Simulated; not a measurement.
# Timings for InGa3As4: PBE, HSE06 and more

The system is a crystal of composition InGa3As4. A run at the HSE06 level (8 atoms, 4×4×4 k mesh) finished in 1.9 min, on one NVIDIA H100 GPU and 2 threads of an AMD EPYC 7R13 (Zen 3).

Cell: 8 atoms, space group R3m, edges of 13.585 Å, angles of 17.3°, 24.17 Å³ per atom. Single points with forces, stress and bands on a path, run with an electronic-structure code. Settings: no spin polarisation.

| Method | Basis | k mesh | Gap (eV) | Pressure (GPa) | Largest force (eV/Å) | Wall time | Hardware | Notes |
| --- | --- | --- | --- | --- | --- | --- | --- | --- |
| PBE | PAW, 420 eV | 8×8×8 | none | 2.5 | 0.073 | 51 s | 2 threads, AMD EPYC 7R13 (Zen 3) | also fields on a grid |
| r²SCAN | PAW, 500 eV | 8×8×8 | 0.38 | 0.0 | 0.007 | 67 s | 2 threads, AMD EPYC 7R13 (Zen 3) |  |
| HSE06 | PAW, 420 eV | 4×4×4 | 0.77 | 0.5 | 0.056 | 1.9 min | 1 × NVIDIA H100 + 2 threads, AMD EPYC 7R13 (Zen 3) |  |

No ratio to PBE is drawn for r²SCAN or HSE06, since the runs differ in hardware or settings.

Starting cell: 8 atoms, space group R3m, edges of 13.758 Å, angles of 17.3°, 25.17 Å³ per atom. Relaxation of cell and atoms, run with an electronic-structure code. Settings: plane waves to 500 eV with PAW; a 6×6×6 k mesh; no spin polarisation. r²SCAN took 1.9 min on 2 threads of an AMD EPYC 7R13 (Zen 3). Result: relaxed volume 24.17 Å³/atom, gap 0.38 eV.

The r²SCAN (relaxation) run was launched with `dft run input.yaml --threads 2 --pin off --max-ram 29491MiB --backend cpu --events-out ev --progress --plain --runs-dir out`.

Times are wall-clock times, each measured once on a host shared with other jobs, which makes it rough. Other jobs may have used the GPU too. The program was a development build of December 2026, and later builds may differ in speed. Gaps are read on the k mesh, which can miss the band edges. Results belong to these settings; their convergence is not shown here.
